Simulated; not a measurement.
# C5H4BF3: results and run times by method

C5H4BF3 (SMILES FB(F)C1C2C=CC21F) has 13 atoms, and is taken here as neutral and with spin multiplicity 1. A run at the CCSD(T)/def2-SVP level (146 basis functions) needed 44 s, on 4 threads of an Arm Neoverse V2. Every run below took under a minute.

Neighbour distances include: C–F 1.34 Å, B–F 1.32 Å, C–C 1.34 to 1.54 Å, B–C 1.55 Å. Single points, computed with an electronic-structure code. Each one ran with 4 threads of an Arm Neoverse V2.
- MP2 (def2-TZVPP, 335 functions; 9 frozen orbitals): 9.9 s; energy −516.51343 hartree, correlation energy −1.62358 hartree
- CCSD(T) (def2-SVP, 146 functions; 9 frozen orbitals): 44 s; energy −515.64095 hartree, correlation energy −1.36391 hartree

No ratio is drawn from the two times, since the runs differ in settings.

Another geometry was used too. Neighbour distances include: C–F 1.35 Å, B–F 1.32 Å, C–C 1.33 to 1.54 Å, B–C 1.56 Å. Single point, computed with an electronic-structure code. Settings: def2-SVP (146 functions); no search from other starts. r²SCAN-D4 took 2.1 s on 4 threads of an Arm Neoverse V2. Result: energy −516.68097 hartree.

The CCSD(T)/def2-SVP run was launched with `dft run input.yaml --threads 4 --pin off --max-ram 7830MiB --events-out events.jsonl --progress --plain --runs-dir runs`.

Times are wall-clock times, each measured once on a host shared with other jobs, which makes it rough. The program was a development build of December 2026, and later builds may differ in speed. Unless noted, its times include a search for a lower state from other starts. The results hold for the settings shown, and need not be converged.
